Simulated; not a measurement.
# The cost of calculations on GeSiH5O2

GeSiH5O2 (SMILES O[SiH][GeH2][OH]) has 9 atoms, and is taken here as neutral and with spin multiplicity 2. A run at the CCSD(T)/def2-TZVPP level (222 basis functions) took 13 s, on one NVIDIA H100 GPU and 2 threads of an AMD EPYC 7R13 (Zen 3). Every run below took under a minute.

Neighbour distances include: Ge–Si 2.39 Å, Ge–O 1.81 Å, Si–O 1.65 Å, Ge–H 1.54 to 1.55 Å. Single points, run with an electronic-structure code. Settings: unrestricted.

| Method | Basis | Energy (hartree) | Correlation energy (hartree) | Dipole (D) | Wall time | Hardware | Notes |
| --- | --- | --- | --- | --- | --- | --- | --- |
| PBE-D4 | def2-TZVPP (222 functions) | −2519.42911 | – | 1.94 | 6.0 s | 2 threads, AMD EPYC 7R13 (Zen 3) | also forces |
| r²SCAN-D4 | def2-TZVPP (222 functions) | −2519.94536 | – | 1.98 | 11 s | 2 threads, AMD EPYC 7R13 (Zen 3) | also forces |
| B3LYP-D4 | def2-TZVPP (222 functions) | −2520.13194 | – | 2.05 | 10 s | 2 threads, AMD EPYC 7R13 (Zen 3) | also forces |
| PBE0-D4 | def2-TZVPP (222 functions) | −2519.50983 | – | – | 8.5 s | 2 threads, AMD EPYC 7R13 (Zen 3) |  |
| ωB97M-V | def2-TZVPP (222 functions) | −2519.85656 | – | 2.07 | 27 s | 2 threads, AMD EPYC 7R13 (Zen 3) | also forces |
| B2PLYP | def2-TZVPP (222 functions) | −2519.46196 | – | – | 13 s | 2 threads, AMD EPYC 7R13 (Zen 3) | 16 frozen orbitals |
| MP2 | def2-QZVPP (423 functions) | −2518.26227 | −1.15621 | – | 6.5 s | 1 × NVIDIA H100 + 2 threads, AMD EPYC 7R13 (Zen 3) | 16 frozen orbitals |
| CCSD(T) | def2-TZVPP (222 functions) | −2517.94864 | −0.90133 | – | 13 s | 1 × NVIDIA H100 + 2 threads, AMD EPYC 7R13 (Zen 3) | 16 frozen orbitals |

No ratio to PBE-D4/def2-TZVPP is drawn for the higher levels, because of different hardware or settings or searches for a lower state.

Neighbour distances at the start include: Ge–Si 2.33 Å, Ge–O 1.77 Å, Si–O 1.64 Å, Ge–H 1.53 to 1.54 Å. Geometry optimisation, run with an electronic-structure code. Settings: def2-TZVP (177 functions); unrestricted. PBE0-D4 took 45 s on one NVIDIA H100 GPU and 2 threads of an AMD EPYC 7R13 (Zen 3). Result: energy −2519.50261 hartree, dipole 1.30 D.

The CCSD(T)/def2-TZVPP run was launched with `dft run in.yaml --threads 2 --pin off --events-out ev --progress --plain --max-ram 32768MiB --backend cuda --devices 0, --max-vram 18GiB`.

Each time is the wall time of a single run on a shared host, where other jobs can slow it. Other jobs may have used the GPU too. The program was a development build of December 2026, and later builds may differ in speed. Unless noted, its times include a search for a lower state from other starts. Results belong to these settings; their convergence is not shown here.
